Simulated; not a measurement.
# BSi95C96: results and run times by method

The system is a supercell of composition BSi95C96. A run at the r²SCAN level (192 atoms, 1×1×1 shifted k mesh) needed 24 s, on one NVIDIA GB300 GPU and 8 threads of an Arm Neoverse V2.

Cell: 192 atoms, edges of 12.312, 15.994 and 10.076 Å, angles of 90°, 10.33 Å³ per atom. Single point with forces, populations and analysis of states, run with an electronic-structure code. Settings: plane waves to 500 eV with PAW; a 1×1×1 shifted k mesh; spin-polarised; symmetry off. r²SCAN took 24 s on one NVIDIA GB300 GPU and 8 threads of an Arm Neoverse V2. Result: gap 0.06 eV, largest force 0.302 eV/Å, net moment 0.88 μB.

Starting cell: 192 atoms, edges of 12.312, 15.994 and 10.076 Å, angles of 90°, 10.33 Å³ per atom. Its atoms' positions may differ from those above. Relaxation of the atoms, computed with an electronic-structure code. Further output: populations. Settings: plane waves to 420 eV with PAW; a 1×1×1 shifted k mesh; spin-polarised; symmetry off. PBEsol took 11 s on one NVIDIA GB200 GPU and 8 threads of an Arm Neoverse V2. Result: no gap.

The r²SCAN run was launched with `dft run in.yaml --threads 8 --pin off --max-ram 118750MiB --runs-dir r --events-out ev --progress --plain --backend cuda --devices 0,`.

Each time is the wall time of a single run on a host shared with other jobs, which makes it rough. Other jobs may have used the GPU too. The program was a development build of December 2026, and later builds may differ in speed. With spin, its times can include a search for a lower state. Gaps lie between the cell's highest filled and lowest empty level on the k mesh. The 1×1×1 mesh is coarse, and a denser one would cost more. Some runs may not have reached the lowest state. Results belong to these settings; their convergence is not shown here.
